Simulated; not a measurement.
# How long does RPA@PBE take for Mg6Zn?

Mg6Zn has 7 atoms, and is taken here with a charge of −1 and with spin multiplicity 2. A run at the RPA@PBE/def2-TZVPD level (261 basis functions) took 47 s, on 4 threads of an Arm Neoverse N1, building on an earlier run. Every run below took under five minutes.

Neighbour distances: Mg–Zn 2.77 to 2.83 Å, Mg–Mg 3.01 to 3.39 Å. Single points, run with an electronic-structure code. Settings: unrestricted; no search from other starts. Each one ran with 4 threads of an Arm Neoverse N1.

| Method | Basis | Energy (hartree) | Correlation energy (hartree) | Wall time | Notes |
| --- | --- | --- | --- | --- | --- |
| BLYP | def2-TZVPD (261 functions) | −2980.03829 | – | 25 s | started from an earlier run |
| PBE | def2-TZVPD (261 functions) | −2978.95454 | – | 23 s | started from an earlier run; also forces |
| r²SCAN | def2-TZVPD (261 functions) | −2979.75972 | – | 2.4 min | started from an earlier run |
| HF | STO-3G (72 functions) | −2939.36879 | – | 9.0 s |  |
| LC-ωPBE | def2-TZVPD (261 functions) | −2979.17383 | – | 96 s | started from an earlier run |
| PBE0 | def2-TZVPD (261 functions) | −2979.06424 | – | 87 s | started from an earlier run |
| MP2 | def2-TZVPD (261 functions) | −2977.06599 | −1.62602 | 94 s | 15 frozen orbitals; started from an earlier run |
| RPA@PBE | def2-TZVPD (261 functions) | −2977.80060 | −2.44617 | 47 s | 15 frozen orbitals; started from an earlier run |

No ratio to PBE/def2-TZVPD is drawn for the higher levels, since the runs differ in settings. The highest filled level lies above zero in at least one run, where the extra charge is then held only by the finite basis. ⟨S²⟩ of the unrestricted determinant reaches 2.90, against 0.75 for a pure spin state.

The RPA@PBE/def2-TZVPD run was launched with `dft run in.yaml --threads 4 --pin off --events-out ev --progress --plain --max-ram 4787MiB`.

Times are wall-clock times, each measured once on a shared host, where other jobs can slow it. The program was a development build of December 2026, and later builds may differ in speed. The results hold for the settings shown, and need not be converged.
